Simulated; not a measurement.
# LiPd2Al: results and run times by method

The system is a crystal of composition LiPd2Al. A relaxation of cell and atoms at the r²SCAN level (4 atoms, 14×14×14 k mesh) took 2.4 min, on 1 thread of an Arm Neoverse N1. Every run below took under five minutes.

Starting cell: 4 atoms, space group Fm-3m, edges of 4.274 Å, angles of 60°, 13.80 Å³ per atom. Relaxations of cell and atoms, run with an electronic-structure code. Settings: a 14×14×14 k mesh; no spin polarisation.
- PBE (plane waves to 420 eV with PAW): 22 s on 1 thread of an Arm Neoverse V1; relaxed volume 13.74 Å³/atom, no gap
- r²SCAN (plane waves to 500 eV with PAW): 2.4 min on 1 thread of an Arm Neoverse N1; relaxed volume 13.39 Å³/atom, no gap

No cost ratio is given, since the runs differ in hardware and settings.

The r²SCAN run was launched with `dft run input.yaml --threads 1 --pin off --max-ram 2560MiB --backend cpu --events-out ev --progress --plain --runs-dir out`.

Each time is the wall time of a single run on a shared host, where other jobs can slow it. The times of the program are those of a development build of December 2026. The results hold for the settings shown, and need not be converged.
